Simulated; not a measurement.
# The cost of calculations on B2H2O2Cl2F2

B2H2O2Cl2F2 has 10 atoms, and is taken here as neutral and with spin multiplicity 1. A run at the r²SCAN-D4/def2-SVP level (130 basis functions) finished in 3.0 s, on 2 threads of an Arm Neoverse V1.

Neighbour distances: B–Cl 1.72 to 1.76 Å, B–F 1.33 Å, B–O 1.34 to 1.37 Å, O–H 0.96 to 0.97 Å. No bond of normal length joins BH2O2Cl and BClF2, which come within 1.90 Å. Single points, computed with an electronic-structure code. Each run used 2 threads of an Arm Neoverse V1.

| Method | Basis | Energy (hartree) | HOMO–LUMO gap (eV) | Wall time | Notes |
| --- | --- | --- | --- | --- | --- |
| r²SCAN-D4 | def2-SVP (130 functions) | −1320.92906 | 7.61 | 3.0 s | no search from other starts |
| HF | STO-3G (50 functions) | −1303.16077 | – | 0.30 s |  |

No cost ratio is given, since the runs differ in settings.

The r²SCAN-D4/def2-SVP run was launched with `dft run input.yaml --threads 2 --pin off --max-ram 6090MiB --events-out events.jsonl --progress --plain --runs-dir runs`.

Each time is the wall time of a single run on a host shared with other jobs, which makes it rough. The program was a development build of December 2026, and later builds may differ in speed. Unless noted, its times include a search for a lower state from other starts. The results hold for the settings shown, and need not be converged.
